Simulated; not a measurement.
BNH4Se at 6 levels of theory: results, times and hardware

BNH4Se has 7 atoms, and is taken here as neutral and with spin multiplicity 1. A run at the CCSD(T)/def2-TZVPP level (166 basis functions) needed 34 s, on 2 threads of an AMD EPYC 7R32. Every run below took under a minute.

Neighbour distances include: N–Se 1.85 Å, B–N 1.39 Å, Se–H 1.48 Å, N–H 1.01 Å. Single points, computed with an electronic-structure code. Settings: def2-TZVPP (166 functions). Each one ran with 2 threads of an AMD EPYC 7R32.

Method     Energy (hartree)  Correlation energy (hartree)  HOMO–LUMO gap (eV)  Wall time  Notes
PBE-D4     −2483.12860       –                             –                   1.6 s
r²SCAN-D4  −2483.53678       –                             –                   2.9 s
B3LYP-D4   −2483.65362       –                             –                   2.1 s
PBE0-D4    −2483.21505       –                             6.34                2.2 s
ωB97M-V    −2483.42362       –                             –                   6.5 s
CCSD(T)    −2481.98859       −0.64115                      –                   34 s       11 frozen orbitals

At the same numerical settings on the same kind of machine, r²SCAN-D4 took about 1.9 times as long as PBE-D4, ωB97M-V about 4.2 times and CCSD(T) about 22 times.

The CCSD(T) run was launched with:
    dft run in.yaml --threads 2 --pin off --events-out ev --progress --plain --max-ram 4352MiB

Each time is the wall time of a single run on a host shared with other jobs, which makes it rough. The program was a development build of December 2026, and later builds may differ in speed. Unless noted, its times include a search for a lower state from other starts. Results belong to these settings; their convergence is not shown here.
